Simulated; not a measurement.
# What r²SCAN and CCSD(T) cost for CH2AlClF

CH2AlClF (SMILES [CH][AlH-]([F])[Cl]) has 6 atoms, and is taken here with a charge of −1 and with spin multiplicity 3, which need not be its ground state. A run at the CCSD(T)/def2-SVPD level (110 basis functions) needed 27 s, on 2 threads of an Intel Xeon Platinum 8259CL (Cascade Lake). Every run below took under a minute.

Neighbour distances include: Al–Cl 2.24 Å, Al–F 1.73 Å, Al–C 1.95 Å, Al–H 1.61 Å. Single points, run with an electronic-structure code. Settings: unrestricted. Each one ran with 2 threads of an Intel Xeon Platinum 8259CL (Cascade Lake).
- MP2 (def2-TZVPPD, 210 functions; 12 frozen orbitals): 6.9 s; energy −840.74759 hartree, correlation energy −0.64849 hartree
- CCSD(T) (def2-SVPD, 110 functions; 12 frozen orbitals): 27 s; energy −840.26959 hartree, correlation energy −0.56520 hartree

No ratio is drawn from the two times, since the runs differ in settings.

Another geometry was used too. Neighbour distances include: Al–Cl 2.12 Å, Al–F 1.70 Å, Al–C 1.95 Å, Al–H 1.57 Å. Single point, run with an electronic-structure code. Settings: def2-SVPD (110 functions); unrestricted; no search from other starts. r²SCAN-D4 took 3.6 s on 2 threads of an Intel Xeon Platinum 8259CL (Cascade Lake). Result: energy −841.45089 hartree.

The CCSD(T)/def2-SVPD run was launched with `dft run input.yaml --threads 2 --pin off --max-ram 4350MiB --events-out events.jsonl --progress --plain --runs-dir runs`.

Times are wall-clock times, each measured once on a shared host, where other jobs can slow it. The times of the program are those of a development build of December 2026. Unless noted, its times include a search for a lower state from other starts. The results hold for the settings shown, and need not be converged.
